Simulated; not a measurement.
# What PBE and r²SCAN cost for SrPd2Ag3

The system is a crystal of composition SrPd2Ag3. A relaxation of cell and atoms at the r²SCAN level (6 atoms, 12×12×8 k mesh) took 4.5 min, on 1 thread of an Arm Neoverse V2. Every run below took under five minutes.

Starting cell: 6 atoms, space group P6/mmm, edges of 5.549, 5.549 and 4.556 Å, angles of 90°, 90° and 120°, 20.25 Å³ per atom. Relaxations of cell and atoms, computed with an electronic-structure code. Settings: a 12×12×8 k mesh; no spin polarisation. Each one ran with 1 thread of an Arm Neoverse V2.

| Method | Basis | Relaxed volume (Å³/atom) | Gap (eV) | Wall time |
| --- | --- | --- | --- | --- |
| PBE | PAW, 420 eV | 20.82 | none | 2.4 min |
| r²SCAN | PAW, 500 eV | 20.18 | none | 4.5 min |

No cost ratio is given, since the runs differ in settings.

The r²SCAN run was launched with `dft run input.yaml --threads 1 --pin off --max-ram 2560MiB --backend cpu --events-out ev --progress --plain --runs-dir out`.

Times are wall-clock times, each measured once on a shared host, where other jobs can slow it. The program was a development build of December 2026, and later builds may differ in speed. Results belong to these settings; their convergence is not shown here.
